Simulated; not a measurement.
# What r²SCAN and PBE0 cost for InBNH2

InBNH2 has 5 atoms, and is taken here with a charge of +1 and with spin multiplicity 3, which need not be its ground state. A run at the PBE0/def2-TZVPD level (148 basis functions) needed 9.0 s, on 1 thread of an Intel Xeon 6975P-C (Granite Rapids). Every run below took under ten seconds.

Neighbour distances: In–N 2.61 Å, B–N 1.28 Å, N–H 1.02 Å, B–H 1.19 Å. Single point, computed with an electronic-structure code. Settings: def2-TZVPD (148 functions); unrestricted; core potential. PBE0 took 9.0 s on 1 thread of an Intel Xeon 6975P-C (Granite Rapids). Result: energy −270.50551 hartree.

Another geometry was used too. Neighbour distances: In–N 2.51 Å, B–N 1.28 Å, N–H 1.02 Å, B–H 1.18 Å. Single point, computed with an electronic-structure code. Settings: def2-SVP (64 functions); unrestricted; no search from other starts; core potential. r²SCAN-D4 took 1.6 s on 1 thread of an Intel Xeon 6975P-C (Granite Rapids). Result: energy −270.53596 hartree.

The PBE0/def2-TZVPD run was launched with `dft run input.yaml --threads 1 --pin off --max-ram 2610MiB --events-out events.jsonl --progress --plain --runs-dir runs`.

Each time is the wall time of a single run on a shared host, where other jobs can slow it. The program was a development build of December 2026, and later builds may differ in speed. Unless noted, its times include a search for a lower state from other starts. The results hold for the settings shown, and need not be converged.
